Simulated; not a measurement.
# How long does CCSD(T) take for CH4OSe?

CH4OSe has 7 atoms, and is taken here as neutral and with spin multiplicity 1. A run at the CCSD(T)/def2-TZVPP level (166 basis functions) took 31 s, on 2 threads of an AMD EPYC 9R14 (Zen 4). Every run below took under a minute.

Neighbour distances: C–Se 1.74 Å, O–H 0.96 Å, C–H 1.09 Å. No bond of normal length joins H2O and CH2Se, which come within 2.89 Å. Single points, run with an electronic-structure code. Settings: def2-TZVPP (166 functions). Each one ran with 2 threads of an AMD EPYC 9R14 (Zen 4).

| Method | Energy (hartree) | Correlation energy (hartree) | HOMO–LUMO gap (eV) | Wall time | Notes |
| --- | --- | --- | --- | --- | --- |
| PBE-D4 | −2516.80672 | – | – | 1.0 s |  |
| r²SCAN-D4 | −2517.22292 | – | – | 1.9 s |  |
| B3LYP-D4 | −2517.34704 | – | – | 1.6 s |  |
| PBE0-D4 | −2516.88377 | – | 3.71 | 1.4 s |  |
| ωB97M-V | −2517.11272 | – | – | 4.1 s |  |
| CCSD(T) | −2515.65484 | −0.74521 | – | 31 s | 11 frozen orbitals |

With matching settings and hardware, r²SCAN-D4 took about 1.9 times as long as PBE-D4, ωB97M-V about 4.1 times and CCSD(T) about 31 times.

The CCSD(T) run was launched with `dft run in.yaml --threads 2 --pin off --events-out ev --progress --plain --max-ram 4352MiB`.

Each time is the wall time of a single run on a host shared with other jobs, which makes it rough. The program was a development build of December 2026, and later builds may differ in speed. Unless noted, its times include a search for a lower state from other starts. Results belong to these settings; their convergence is not shown here.
